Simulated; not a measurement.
Timings for Cd31CTe32: PBEsol and HSE06

The system is a supercell of composition Cd31CTe32. A run at the HSE06 level (64 atoms, 1×1×1 shifted k mesh) finished in 74 s, on one NVIDIA GB200 GPU and 8 threads of an Arm Neoverse V2.

Cell: 64 atoms, edges of 12.979 Å, angles of 90°, 34.16 Å³ per atom. Single point with forces, populations and analysis of states, computed with an electronic-structure code. Settings: plane waves to 420 eV with PAW; a 1×1×1 shifted k mesh; no spin polarisation; symmetry off. HSE06 took 74 s on one NVIDIA GB200 GPU and 8 threads of an Arm Neoverse V2. Result: gap 1.87 eV, largest force 0.083 eV/Å.

Starting cell: 64 atoms, edges of 12.979 Å, angles of 90°, 34.16 Å³ per atom. Its atoms' positions may differ from those above. Relaxation of the atoms, computed with an electronic-structure code. Further output: populations. Settings: plane waves to 420 eV with PAW; a 1×1×1 shifted k mesh; no spin polarisation; symmetry off. PBEsol took 7.9 s on one NVIDIA GB200 GPU and 8 threads of an Arm Neoverse V2. Result: gap 1.26 eV.

The HSE06 run was launched with:
    dft run in.yaml --threads 8 --pin off --max-ram 118750MiB --runs-dir r --events-out ev --progress --plain --backend cuda --devices 0, --max-vram 170GiB

Times are wall-clock times, each measured once on a host shared with other jobs, which makes it rough. Other jobs may have used the GPU too. The times of the program are those of a development build of December 2026. Gaps lie between the cell's highest filled and lowest empty level on the k mesh. Results belong to these settings; their convergence is not shown here.
